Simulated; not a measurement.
# Al4Te6 at 3 levels of theory: results, times and hardware

Al4Te6 has 10 atoms, and is taken here as neutral and with spin multiplicity 1. A run at the PBE0-D4/def2-TZVP level (448 basis functions) needed 69 s, on 4 threads of an Arm Neoverse V1, building on an earlier run.

Neighbour distances: Te–Te 2.80 to 2.84 Å, Al–Te 2.49 to 3.11 Å, Al–Al 2.95 Å. Single points, run with an electronic-structure code. Settings: def2-TZVP (448 functions); no search from other starts; core potential; started from an earlier run. Hardware for each run: 4 threads of an Arm Neoverse V1.

| Method | Energy (hartree) | HOMO–LUMO gap (eV) | Dipole (D) | Wall time | Notes |
| --- | --- | --- | --- | --- | --- |
| PBE-D4 | −2577.79373 | 1.13 | 2.23 | 22 s | also forces |
| r²SCAN-D4 | −2578.84545 | 1.25 | – | 35 s |  |
| PBE0-D4 | −2577.97650 | 2.46 | – | 69 s |  |

No ratio to PBE-D4 is drawn for r²SCAN-D4 or PBE0-D4, since the runs differ in settings.

The PBE0-D4 run was launched with `dft run in.yaml --threads 4 --pin off --events-out ev --progress --plain --max-ram 6963MiB`.

Each time is the wall time of a single run on a host shared with other jobs, which makes it rough. The times of the program are those of a development build of December 2026. The results hold for the settings shown, and need not be converged.
